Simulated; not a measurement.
# Timings for TiTaCN: PBE, HSE06 and more

The system is a crystal of composition TiTaCN. A run at the HSE06 level (4 atoms, 8×8×8 k mesh) took 3.7 min, on one NVIDIA H100 GPU and 2 threads of an AMD EPYC 7R13 (Zen 3). Every run below took under five minutes.

Cell: 4 atoms, space group R3m, edges of 5.389 Å, angles of 33.4°, 10.53 Å³ per atom. Single points with forces and stress, run with an electronic-structure code. Settings: no spin polarisation.

| Method | Basis | k mesh | Gap (eV) | Pressure (GPa) | Largest force (eV/Å) | Wall time | Hardware | Notes |
| --- | --- | --- | --- | --- | --- | --- | --- | --- |
| PBE | PAW, 420 eV | 10×10×10 | none | −0.8 | 0.072 | 8.3 s | 2 threads, Intel Xeon at 2.7 GHz | also fields on a grid |
| r²SCAN | PAW, 500 eV | 10×10×10 | none | −4.0 | 0.096 | 20 s | 2 threads, Arm Neoverse N1 |  |
| HSE06 | PAW, 420 eV | 8×8×8 | none | −7.9 | 0.215 | 3.7 min | 1 × NVIDIA H100 + 2 threads, AMD EPYC 7R13 (Zen 3) | also bands on a path |
| PBE0 | PAW, 420 eV | 8×8×8 | none | −8.0 | 0.304 | 1.8 min | 1 × NVIDIA H100 + 2 threads, AMD EPYC 7R13 (Zen 3) |  |

No ratio to PBE is drawn for r²SCAN, HSE06 or PBE0, since the runs differ in hardware and settings.

The r²SCAN run was launched with `dft run input.yaml --threads 2 --pin off --max-ram 5632MiB --backend cpu --events-out ev --progress --plain --runs-dir out`.

Times are wall-clock times, each measured once on a shared host, where other jobs can slow it. Other jobs may have used the GPU too. The times of the program are those of a development build of December 2026. The results hold for the settings shown, and need not be converged.
